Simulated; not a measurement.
# C4H10OSe: results and run times by method

C4H10OSe (SMILES COCC(C)[SeH]) has 16 atoms, and is taken here as neutral and with spin multiplicity 1. A run at the CCSD(T)/def2-SVP level (152 basis functions) took 50 s, on 4 threads of an Arm Neoverse V1. Every run below took under a minute.

Neighbour distances include: C–Se 2.00 Å, C–O 1.40 to 1.41 Å, C–C 1.52 to 1.53 Å, Se–H 1.48 Å. Single points, run with an electronic-structure code. Hardware for each run: 4 threads of an Arm Neoverse V1.

| Method | Basis | Energy (hartree) | Correlation energy (hartree) | Wall time | Notes |
| --- | --- | --- | --- | --- | --- |
| MP2 | def2-TZVPP (343 functions) | −2633.28463 | −1.21561 | 11 s | 14 frozen orbitals |
| CCSD(T) | def2-SVP (152 functions) | −2632.59981 | −1.09102 | 50 s | 14 frozen orbitals |

No cost ratio is given, since the runs differ in settings.

Another geometry was used too. Neighbour distances include: C–Se 2.00 Å, C–O 1.40 to 1.41 Å, C–C 1.52 Å, Se–H 1.45 Å. Single point, computed with an electronic-structure code. Settings: def2-SVP (152 functions); no search from other starts. r²SCAN-D4 took 2.5 s on 4 threads of an Arm Neoverse V1. Result: energy −2634.59172 hartree.

The CCSD(T)/def2-SVP run was launched with `dft run input.yaml --threads 4 --pin off --max-ram 7830MiB --events-out events.jsonl --progress --plain --runs-dir runs`.

Each time is the wall time of a single run on a shared host, where other jobs can slow it. The times of the program are those of a development build of December 2026. Unless noted, its times include a search for a lower state from other starts. Results belong to these settings; their convergence is not shown here.
